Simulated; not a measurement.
How long does r²SCAN take for HfCu34?

The system is a supercell of composition HfCu34. A run at the r²SCAN level (35 atoms, 3×3×2 k mesh) needed 10 s, on one NVIDIA H100 GPU and 2 threads of an AMD EPYC 7R13 (Zen 3).

Cell: 35 atoms, edges of 7.701, 7.701 and 10.268 Å, angles of 60°, 12.30 Å³ per atom. Single points with forces, run with an electronic-structure code. Settings: a 3×3×2 k mesh; no spin polarisation. Each run used one NVIDIA H100 GPU and 2 threads of an AMD EPYC 7R13 (Zen 3).

Method  Basis                         Gap (eV)  Largest force (eV/Å)  Wall time
LDA     PAW (an earlier set), 420 eV  none      0.093                 8.7 s
PBEsol  PAW (an earlier set), 420 eV  none      0.051                 8.3 s
r²SCAN  PAW (an earlier set), 500 eV  none      0.062                 10 s

No ratio to LDA is drawn for r²SCAN, since the runs differ in settings.

Each time is the wall time of a single run on a host shared with other jobs, which makes it rough. Other jobs may have used the GPU too. The times of the program are those of a development build of December 2026. Results belong to these settings; their convergence is not shown here.
